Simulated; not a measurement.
How long does r²SCAN take for CaF2?

The system is a periodic cell of composition CaF2. A relaxation of cell and atoms at the r²SCAN+rVV10 level (6 atoms, 6×6×6 k mesh) needed 2.2 min, on 2 threads of an AMD EPYC 7R13 (Zen 3). Every run below took under ten minutes.

Starting cell: 6 atoms, edges of 6.948 Å, angles of 119.5°, 119.5° and 90.8°, 39.82 Å³ per atom. Relaxation of cell and atoms, run with an electronic-structure code. Further output: fields on a grid. Settings: plane waves to 500 eV with PAW; a 6×6×6 k mesh; no spin polarisation. r²SCAN+rVV10 took 2.2 min on 2 threads of an AMD EPYC 7R13 (Zen 3). Result: relaxed volume 40.37 Å³/atom, gap 7.11 eV.

Starting cell: 6 atoms, space group I-42d, edges of 4.951 Å, angles of 121.4°, 121.4° and 87.6°, 13.99 Å³ per atom. Relaxation of cell and atoms, computed with an electronic-structure code. Settings: plane waves to 420 eV with PAW; a 6×6×6 k mesh; no spin polarisation. PBEsol took 6.0 min on 2 threads of an AMD EPYC 7R13 (Zen 3). Result: relaxed volume 39.82 Å³/atom, gap 6.46 eV.

The r²SCAN+rVV10 run was launched with:
    dft run input.yaml --threads 2 --pin off --max-ram 29491MiB --backend cpu --events-out ev --progress --plain --runs-dir out

Times are wall-clock times, each measured once on a host shared with other jobs, which makes it rough. The program was a development build of December 2026, and later builds may differ in speed. Gaps are read on the k mesh, which can miss the band edges. The results hold for the settings shown, and need not be converged.
